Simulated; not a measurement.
# AlPNH5F2 at 2 levels of theory: results, times and hardware

AlPNH5F2 has 10 atoms, and is taken here as neutral and with spin multiplicity 1. A geometry optimisation at the B3LYP-D4/def2-SVP level (103 basis functions) took 37 s, on 2 threads of an Arm Neoverse V2. Every run below took under five minutes.

Neighbour distances at the start: Al–F 1.66 to 1.68 Å, Al–N 1.75 Å, P–H 1.43 Å, N–H 1.01 to 1.02 Å. No bond of normal length joins AlNH2F2 and PH3, which come within 2.13 Å. Geometry optimisation, computed with an electronic-structure code. Settings: def2-SVP (103 functions). B3LYP-D4 took 37 s on 2 threads of an Arm Neoverse V2. Result: energy −841.07242 hartree, dipole 2.56 D.

Neighbour distances at the start: Al–F 1.65 Å, Al–N 1.86 Å, P–H 1.42 to 1.43 Å, N–H 1.01 Å. No bond of normal length joins AlNH2F2 and PH3, which come within 2.27 Å. Geometry optimisation, run with an electronic-structure code. Settings: def2-SVP (103 functions). PBE0-D4 took 2.0 min on 2 threads of an Arm Neoverse N1. Result: energy −840.53759 hartree, dipole 4.76 D.

The B3LYP-D4 run was launched with `dft run input.yaml --threads 2 --pin off --max-ram 3072MiB --backend cpu --events-out ev --progress --plain --runs-dir out`.

Times are wall-clock times, each measured once on a shared host, where other jobs can slow it. The times of the program are those of a development build of December 2026. Unless noted, its times include a search for a lower state from other starts. Results belong to these settings; their convergence is not shown here.
